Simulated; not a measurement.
# Ta2Se3: results and run times by method

Ta2Se3 has 5 atoms, and is taken here as neutral and with spin multiplicity 1. A run at the CCSD(T)/def2-SVP level (160 basis functions) finished in 3.2 min, on 4 threads of an Arm Neoverse V1, building on an earlier run. Every run below took under five minutes.

Neighbour distances: Ta–Ta 2.51 Å, Ta–Se 2.34 to 2.59 Å. Single points, run with an electronic-structure code. Settings: no search from other starts; core potential; started from an earlier run. Each run used 4 threads of an Arm Neoverse V1.
- PBE-D4 (def2-SVP, 160 functions): 3.9 s; energy −7316.95005 hartree, HOMO–LUMO gap 0.44 eV
- r²SCAN-D4 (def2-TZVP, 224 functions): 15 s; energy −7318.87118 hartree, HOMO–LUMO gap 0.75 eV
- HF (def2-TZVP, 224 functions): 11 s; energy −7312.40289 hartree, HOMO–LUMO gap 6.69 eV
- PBE0-D4 (def2-SVP, 160 functions): 7.5 s; energy −7317.06251 hartree, HOMO–LUMO gap 2.07 eV
- MP2 (def2-TZVP, 224 functions; 27 frozen orbitals): 18 s; energy −7313.94715 hartree, correlation energy −1.54426 hartree
- CCSD(T) (def2-SVP, 160 functions; 27 frozen orbitals): 3.2 min; energy −7312.78846 hartree, correlation energy −1.31404 hartree

No ratio to PBE-D4/def2-SVP is drawn for the higher levels, because of different settings or a start from an earlier run.

The CCSD(T)/def2-SVP run was launched with `dft run in.yaml --threads 4 --pin off --events-out ev --progress --plain --max-ram 4787MiB`.

Each time is the wall time of a single run on a host shared with other jobs, which makes it rough. The times of the program are those of a development build of December 2026. Results belong to these settings; their convergence is not shown here.
